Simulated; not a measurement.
GaAlHO: results and run times by method

GaAlHO has 4 atoms, and is taken here with a charge of +1 and with spin multiplicity 5, which need not be its ground state. A run at the CCSDT(Q)/cc-pVDZ level (64 basis functions) needed 3.5 min, on 1 thread of an Intel Xeon at 2.5 GHz. Every run below took under five minutes.

Neighbour distances: Ga–Al 2.30 Å, Ga–O 1.72 Å, O–H 0.95 Å. Single points, run with an electronic-structure code. Hardware for each run: 1 thread of an Intel Xeon at 2.5 GHz.

Method    Basis                   Energy (hartree)  Correlation energy (hartree)  Wall time  Notes
LDA       cc-pVDZ (64 functions)  −2237.95588       –                             18 s       unrestricted
PBE       cc-pVDZ (64 functions)  −2242.08414       –                             36 s       unrestricted
r²SCAN    cc-pVDZ (64 functions)  −2242.51999       –                             1.9 min    unrestricted; also forces
HF        cc-pVDZ (64 functions)  −2240.18055       –                             19 s       unrestricted
B3LYP     cc-pVDZ (64 functions)  −2242.64674       –                             28 s       unrestricted
PBE0      cc-pVDZ (64 functions)  −2242.14353       –                             25 s       unrestricted; also forces
ωB97M-V   cc-pVDZ (64 functions)  −2242.43717       –                             60 s       unrestricted; also forces
PBE-QIDH  cc-pVDZ (64 functions)  −2241.62275       –                             18 s       20 frozen orbitals; unrestricted
MP2       cc-pVDZ (64 functions)  −2240.39021       −0.23352                      2.4 s      20 frozen orbitals; restricted open-shell; no search from other starts
RPA@PBE   cc-pVDZ (64 functions)  −2240.56067       −0.45880                      45 s       20 frozen orbitals; unrestricted
CCSD(T)   cc-pVDZ (64 functions)  −2240.42294       −0.24239                      96 s       20 frozen orbitals; unrestricted; also forces
CCSDT     6-31G (53 functions)    −2239.99433       −0.15361                      84 s       20 frozen orbitals; restricted open-shell
CCSDT(Q)  cc-pVDZ (64 functions)  −2240.42491       −0.24434                      3.5 min    20 frozen orbitals; unrestricted

No ratio to PBE/cc-pVDZ is drawn for the higher levels, because of different settings or searches for a lower state. CCSDT(Q)/cc-pVDZ lies 1.97 millihartree below CCSD(T)/cc-pVDZ. A busy host probably lengthened the run of HF/cc-pVDZ.

The CCSDT(Q)/cc-pVDZ run was launched with:
    dft run in.yaml --threads 1 --pin off --events-out ev --progress --plain --max-ram 2393MiB

Times are wall-clock times, each measured once on a host shared with other jobs, which makes it rough. The program was a development build of December 2026, and later builds may differ in speed. Unless noted, its times include a search for a lower state from other starts. Results belong to these settings; their convergence is not shown here.
